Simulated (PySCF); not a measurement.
What OPBE and PBE0 cost for C5H8F2

C5H8F2 (SMILES CCC=C(F)CF) has 15 atoms, and is taken here as neutral and with spin multiplicity 1. An NMR calculation at the PBE0/pcSseg-1 level (159 basis functions) needed 17 s in PySCF, on 1 thread of an Arm Neoverse V1. Every run below took under a minute.

Neighbour distances: C–F 1.36 to 1.37 Å, C–C 1.32 to 1.52 Å, C–H 1.08 to 1.10 Å. NMR calculation, run with PySCF 2.14.0 (with in-house routines). Settings: pcSseg-1 (159 functions); density fitting; continuum solvent, acetonitrile. PBE0 took 17 s on 1 thread of an Arm Neoverse V1. Result: mean C shielding 107.3 ppm, mean H shielding 28.55 ppm, HOMO–LUMO gap 7.88 eV.

Another geometry was used too. Neighbour distances: C–F 1.35 to 1.37 Å, C–C 1.32 to 1.53 Å, C–H 1.09 to 1.10 Å. Single point, run with PySCF 2.14.0 (with in-house routines). Settings: 6-31+G* (142 functions); density fitting; continuum solvent, dimethylsulfoxide. OPBE took 7.3 s on 1 thread of an Arm Neoverse V1. Result: energy −394.82812 hartree, HOMO–LUMO gap 5.05 eV, dipole 1.56 D.

Times are wall-clock times, each measured once on a shared host, where other jobs can slow it. The results hold for the settings shown, and need not be converged.
